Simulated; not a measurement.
# The cost of calculations on SiPHO

SiPHO (SMILES O1[Si]#[PH]1) has 4 atoms, and is taken here as neutral and with spin multiplicity 1. A run at the CCSD(T)/def2-TZVPP level (129 basis functions) took 25 s, on 1 thread of an Intel Xeon at 2.5 GHz (Skylake/Cascade Lake). Every run below took under a minute.

Neighbour distances: Si–P 2.28 Å, P–O 1.80 Å, Si–O 1.65 Å, P–H 1.43 Å. Single points, run with an electronic-structure code. Hardware for each run: 1 thread of an Intel Xeon at 2.5 GHz (Skylake/Cascade Lake).
- PBE0 (def2-TZVPD, 135 functions; also forces): 8.7 s; energy −706.37787 hartree, HOMO–LUMO gap 4.12 eV, dipole 1.75 D
- CCSD(T) (def2-TZVPP, 129 functions; 11 frozen orbitals): 25 s; energy −705.67643 hartree, correlation energy −0.52994 hartree

No cost ratio is given, since the runs differ in settings.

Another geometry was used too. Neighbour distances: Si–P 2.22 Å, P–O 1.74 Å, Si–O 1.65 Å, P–H 1.41 Å. Single point, computed with an electronic-structure code. Settings: def2-SVP (55 functions); no search from other starts. r²SCAN-D4 took 2.8 s on 1 thread of an Intel Xeon at 2.5 GHz (Skylake/Cascade Lake). Result: energy −706.29701 hartree.

The CCSD(T)/def2-TZVPP run was launched with `dft run input.yaml --threads 1 --pin off --max-ram 2610MiB --events-out events.jsonl --progress --plain --runs-dir runs`.

Each time is the wall time of a single run on a host shared with other jobs, which makes it rough. The program was a development build of December 2026, and later builds may differ in speed. Unless noted, its times include a search for a lower state from other starts. The results hold for the settings shown, and need not be converged.
